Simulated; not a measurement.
# How long does r²SCAN take for Fe5CoAl6?

The system is a crystal of composition Fe5CoAl6. A run at the r²SCAN level (12 atoms, 14×14×4 k mesh) finished in 12 min, on 4 threads of an Intel Xeon Platinum 8488C (Sapphire Rapids).

Cell: 12 atoms, space group P4/mmm, edges of 2.869, 2.869 and 17.236 Å, angles of 90°, 11.82 Å³ per atom. Single points with forces, stress and populations, run with an electronic-structure code. Settings: spin-polarised. Hardware for each run: 4 threads of an Intel Xeon Platinum 8488C (Sapphire Rapids).

| Method | Basis | k mesh | Gap (eV) | Pressure (GPa) | Largest force (eV/Å) | Net moment (μB) | Wall time | Notes |
| --- | --- | --- | --- | --- | --- | --- | --- | --- |
| PBE | PAW, 420 eV | 6×6×1 | none | 0.0 | 0.061 | 3.48 | 9.9 s |  |
| r²SCAN | PAW, 500 eV | 14×14×4 | none | −2.2 | 0.404 | 4.15 | 12 min | also bands on a path, DOS and fields on a grid |

No cost ratio is given, since the runs differ in settings.

The r²SCAN run was launched with `dft run input.yaml --threads 4 --pin off --max-ram 8192MiB --backend cpu --events-out ev --progress --plain --runs-dir out`.

Each time is the wall time of a single run on a shared host, where other jobs can slow it. The times of the program are those of a development build of December 2026. With spin, its times can include a search for a lower state. Some runs may not have reached the lowest state. Results belong to these settings; their convergence is not shown here.
